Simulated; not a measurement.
# Al4F2 at 8 levels of theory: results, times and hardware

Al4F2 has 6 atoms, and is taken here with a charge of −1 and with spin multiplicity 2. A run at the CCSD(T)/def2-SVPD level (142 basis functions) took 83 s, on 4 threads of an Arm Neoverse N1, building on an earlier run. Every run below took under five minutes.

Neighbour distances: Al–Al 2.48 to 2.68 Å, Al–F 1.74 to 1.75 Å. Single points, run with an electronic-structure code. Settings: unrestricted; no search from other starts; started from an earlier run. Hardware for each run: 4 threads of an Arm Neoverse N1.

| Method | Basis | Energy (hartree) | Correlation energy (hartree) | Wall time | Notes |
| --- | --- | --- | --- | --- | --- |
| LDA | def2-TZVPD (252 functions) | −1164.27101 | – | 4.7 s |  |
| PBE-D4 | def2-TZVPD (252 functions) | −1168.99521 | – | 11 s | also forces |
| r²SCAN-D4 | def2-TZVPD (252 functions) | −1169.51427 | – | 56 s |  |
| BHLYP-D4 | def2-TZVPD (252 functions) | −1169.62007 | – | 45 s |  |
| PBE0-D4 | def2-TZVPD (252 functions) | −1169.06199 | – | 26 s |  |
| ωB97M-V | def2-TZVPD (252 functions) | −1169.57574 | – | 2.5 min |  |
| MP2 | def2-TZVPD (252 functions) | −1167.56866 | −0.77369 | 17 s | 22 frozen orbitals |
| CCSD(T) | def2-SVPD (142 functions) | −1166.92246 | −0.70079 | 83 s | 22 frozen orbitals |

No ratio to PBE-D4/def2-TZVPD is drawn for the higher levels, since the runs differ in settings. ⟨S²⟩ of the unrestricted determinant reaches 1.62, against 0.75 for a pure spin state. The T1 diagnostic reaches 0.066, so coupled cluster is less dependable here than usual.

The CCSD(T)/def2-SVPD run was launched with `dft run in.yaml --threads 4 --pin off --events-out ev --progress --plain --max-ram 4787MiB`.

Times are wall-clock times, each measured once on a host shared with other jobs, which makes it rough. The times of the program are those of a development build of December 2026. The results hold for the settings shown, and need not be converged.
